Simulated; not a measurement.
# The cost of calculations on AlSi5

AlSi5 has 6 atoms, and is taken here as neutral and with spin multiplicity 2. A run at the CCSD(T)/def2-TZVP level (222 basis functions) took 8.5 min, on 4 threads of an AMD EPYC 9B14, building on an earlier run.

Neighbour distances: Si–Si 2.23 to 2.30 Å, Al–Si 2.45 to 2.78 Å. Single points, run with an electronic-structure code. Settings: def2-TZVP (222 functions); unrestricted; no search from other starts; started from an earlier run. Each one ran with 4 threads of an AMD EPYC 9B14.

| Method | Energy (hartree) | Correlation energy (hartree) | Dipole (D) | Wall time | Notes |
| --- | --- | --- | --- | --- | --- |
| PBE-D4 | −1689.02128 | – | 0.59 | 4.3 s | also forces |
| r²SCAN-D4 | −1689.69434 | – | – | 11 s |  |
| B3LYP-D4 | −1689.95734 | – | – | 8.0 s |  |
| PBE0-D4 | −1689.14210 | – | – | 9.0 s |  |
| r²SCAN0-D4 | −1689.65271 | – | – | 31 s |  |
| B2PLYP | −1689.11351 | – | – | 14 s | 30 frozen orbitals |
| RPA@PBE | −1687.42513 | −1.06189 | – | 6.0 s | 30 frozen orbitals |
| CCSD(T) | −1687.14896 | −0.69469 | – | 8.5 min | 30 frozen orbitals |

No ratio to PBE-D4 is drawn for the higher levels, since the runs differ in settings. ⟨S²⟩ of the unrestricted determinant reaches 1.66, against 0.75 for a pure spin state. The T1 diagnostic reaches 0.075, so coupled cluster is less dependable here than usual.

The CCSD(T) run was launched with `dft run in.yaml --threads 4 --pin off --events-out ev --progress --plain --max-ram 4787MiB`.

Each time is the wall time of a single run on a host shared with other jobs, which makes it rough. The times of the program are those of a development build of December 2026. Results belong to these settings; their convergence is not shown here.
